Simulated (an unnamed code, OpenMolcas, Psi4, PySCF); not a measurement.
# What PBE and CCSDT(Q) cost for SF

SF (SMILES F[S]) has 2 atoms, and is taken here as neutral and with spin multiplicity 2. A run at the CCSDT(Q)/def2-SVP level (32 basis functions) took 7.8 s in the unnamed code, on 1 thread of an Arm Neoverse V1.

Neighbour distances: S–F 1.59 Å. Single points, run with the unnamed code. Settings: unrestricted. Hardware for each run: 1 thread of an Arm Neoverse V1.

| Method | Basis | Energy (hartree) | Correlation energy (hartree) | Wall time | Notes |
| --- | --- | --- | --- | --- | --- |
| PBE | cc-pVTZ (64 functions) | −497.75381 | – | 3.9 s |  |
| SVWN5 | cc-pVTZ (64 functions) | −496.01860 | – | 2.9 s |  |
| r²SCAN | cc-pVTZ (64 functions) | −497.94559 | – | 9.3 s |  |
| HF | cc-pVTZ (64 functions) | −496.96706 | – | 0.97 s |  |
| B3LYP | cc-pVTZ (64 functions) | −498.03446 | – | 3.6 s |  |
| HSE06 | cc-pVTZ (64 functions) | −497.76988 | – | 4.2 s |  |
| ωB97M-V | cc-pVTZ (64 functions) | −497.97197 | – | 24 s |  |
| B2PLYP | cc-pVTZ (64 functions) | −497.83928 | – | 4.2 s | 6 frozen orbitals |
| MP2 | cc-pVTZ (64 functions) | −497.36111 | −0.39405 | 1.4 s | 6 frozen orbitals |
| RPA@PBE | cc-pVTZ (64 functions) | −497.57740 | −0.64004 | 5.4 s | 6 frozen orbitals |
| CCSD(T) | cc-pVTZ (64 functions) | −497.39477 | −0.42772 | 5.4 s | 6 frozen orbitals |
| CCSDT | def2-SVP (32 functions) | −497.00828 | −0.31462 | 3.3 s | 6 frozen orbitals |
| CCSDT(Q) | def2-SVP (32 functions) | −497.00898 | −0.31532 | 7.8 s | 6 frozen orbitals |
| CCSDTQ | STO-3G (14 functions) | −491.19440 | −0.04690 | 2.5 s | 6 frozen orbitals |
| full CI | STO-3G (14 functions) | −491.19440 | – | 0.64 s | 6 frozen orbitals |

No ratio to PBE/cc-pVTZ is drawn for the higher levels, because of different settings or searches for a lower state. MP2/cc-pVTZ gives 92 % of the correlation energy of CCSD(T)/cc-pVTZ.

The geometry is the same as above. Single points, run with Psi4 1.11. Settings: cc-pVTZ (64 functions); unrestricted. Each run used 1 thread of an Intel Xeon at 2.5 GHz (Skylake/Cascade Lake).

| Method | Energy (hartree) | Correlation energy (hartree) | Dipole (D) | Notes |
| --- | --- | --- | --- | --- |
| revPBE | −497.91178 | – | 0.56 | also forces |
| TPSS | −498.04724 | – | 0.61 | also forces |
| HF | −496.96706 | – | 1.20 |  |
| PBE0 | −497.78102 | – | 0.78 | also forces |
| DSD-PBEP86 | −497.58710 | – | – | 6 frozen orbitals; density fitting for correlation |
| MP2 | −497.36111 | −0.39405 | – | 6 frozen orbitals |
| MP3 | −497.37349 | −0.40643 | – | 6 frozen orbitals |
| CCSD(T) | −497.39477 | −0.42772 | – | 6 frozen orbitals |

MP2 gives 92 % of the correlation energy of CCSD(T).

The geometry is the same as above. Single points, run with PySCF 2.14.0. Settings: cc-pVTZ (64 functions); unrestricted. Each run used 1 thread of an Arm Neoverse V1.

| Method | Energy (hartree) | Correlation energy (hartree) | Dipole (D) | Notes |
| --- | --- | --- | --- | --- |
| PBE | −497.75381 | – | 0.58 |  |
| r²SCAN | −497.94559 | – | 0.66 |  |
| PBE0 | −497.78102 | – | 0.78 |  |
| B2PLYP | −497.83928 | – | – | 6 frozen orbitals |
| CCSD(T) | −497.39477 | −0.42772 | – | 6 frozen orbitals |

The geometry is the same as above. Single points, computed with OpenMolcas 26.06. Settings: cc-pVTZ (64 functions). Each one ran with 1 thread of an Arm Neoverse V1.

| Method | Energy (hartree) | Dipole (D) | Notes |
| --- | --- | --- | --- |
| BLYP | −498.01677 | 0.63 | unrestricted; also forces |
| r²SCAN | −497.94561 | 0.66 | unrestricted; also forces |
| HF | −496.96706 | 1.20 | unrestricted; also forces |
| PBE0 | −497.78102 | 0.78 | unrestricted; also forces |
| CCSD(T) | −497.39479 | – | 6 frozen orbitals; restricted open-shell |

The CCSDT(Q)/def2-SVP run was launched with `dft run run.yaml --threads 1 --pin off --max-ram 3480MiB --events-out events.jsonl --progress --plain --runs-dir runs`.

Each time is the wall time of a single run on a shared host, where other jobs can slow it. The unnamed code was a development build of December 2026, and later builds may differ in speed. Unless noted, its times include a search for a lower state from other starts. The results hold for the settings shown, and need not be converged.
